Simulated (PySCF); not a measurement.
# The cost of calculations on C5H9NSi2

C5H9NSi2 (SMILES [SiH3][SiH2]c1ccccn1) has 17 atoms, and is taken here as neutral and with spin multiplicity 1. An NMR calculation at the PBE0/pcSseg-1 level (195 basis functions) needed 34 s in PySCF, on 1 thread of an Intel Xeon Platinum 8375C (Ice Lake). Every run below took under a minute.

Neighbour distances include: Si–Si 2.30 Å, Si–C 1.90 Å, C–N 1.32 to 1.33 Å, C–C 1.38 to 1.39 Å. NMR calculation, run with PySCF 2.14.0 (with in-house routines). Settings: pcSseg-1 (195 functions); density fitting. PBE0 took 34 s on 1 thread of an Intel Xeon Platinum 8375C (Ice Lake). Result: mean C shielding 41.3 ppm, mean H shielding 25.87 ppm, HOMO–LUMO gap 6.32 eV.

Another geometry was used too. Neighbour distances include: Si–Si 2.34 Å, Si–C 1.90 Å, C–N 1.33 to 1.34 Å, C–C 1.39 to 1.40 Å. TDDFT calculation with polarisability, computed with PySCF 2.14.0 (with in-house routines). Settings: def2-SVPD (240 functions); density fitting; continuum solvent, cyclohexane. CAM-B3LYP (6 singlets) took 59 s on 1 thread of an Intel Xeon Platinum 8488C (Sapphire Rapids). Result: lowest singlet excitation 4.81 eV, HOMO–LUMO gap 8.76 eV.

Times are wall-clock times, each measured once on a shared host, where other jobs can slow it. The results hold for the settings shown, and need not be converged.
